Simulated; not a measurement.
# Timings for GaAs2: PBE, CCSD(T) and more

GaAs2 has 3 atoms, and is taken here as neutral and with spin multiplicity 2. A run at the CCSD(T)/def2-SVP level (96 basis functions) finished in 9.5 s, on 4 threads of an Arm Neoverse V1, building on an earlier run.

Neighbour distances: As–As 2.18 Å, Ga–As 2.72 Å. Single points, computed with an electronic-structure code. Settings: unrestricted; no search from other starts. Each run used 4 threads of an Arm Neoverse V1.

| Method | Basis | Energy (hartree) | Correlation energy (hartree) | Wall time | Notes |
| --- | --- | --- | --- | --- | --- |
| BLYP-D4 | def2-TZVP (144 functions) | −6396.82616 | – | 2.9 s | started from an earlier run |
| PBE-D4 | def2-TZVP (144 functions) | −6395.68468 | – | 2.6 s | started from an earlier run |
| r²SCAN-D4 | def2-TZVP (144 functions) | −6396.60230 | – | 7.5 s | started from an earlier run |
| HF | 6-31G (81 functions) | −6390.62719 | – | 2.4 s |  |
| CAM-B3LYP-D4 | def2-TZVP (144 functions) | −6396.98648 | – | 6.5 s | started from an earlier run |
| PBE0-D4 | def2-TZVP (144 functions) | −6395.83920 | – | 5.5 s | started from an earlier run |
| r²SCANh-D4 | def2-TZVP (144 functions) | −6396.57860 | – | 9.0 s | started from an earlier run |
| B2PLYP | def2-TZVP (144 functions) | −6395.52726 | – | 9.5 s | 27 frozen orbitals; started from an earlier run |
| MP2 | def2-TZVP (144 functions) | −6392.35993 | −0.68251 | 6.5 s | 27 frozen orbitals; started from an earlier run |
| RPA@PBE | def2-TZVP (144 functions) | −6392.65445 | −1.04708 | 3.8 s | 27 frozen orbitals; started from an earlier run |
| CCSD(T) | def2-SVP (96 functions) | −6391.52195 | −0.65392 | 9.5 s | 27 frozen orbitals; started from an earlier run |

No ratio to PBE-D4/def2-TZVP is drawn for the higher levels, because of different settings or a start from an earlier run. ⟨S²⟩ of the unrestricted determinant reaches 1.21, against 0.75 for a pure spin state.

The CCSD(T)/def2-SVP run was launched with `dft run in.yaml --threads 4 --pin off --events-out ev --progress --plain --max-ram 3916MiB`.

Times are wall-clock times, each measured once on a host shared with other jobs, which makes it rough. The program was a development build of December 2026, and later builds may differ in speed. Results belong to these settings; their convergence is not shown here.
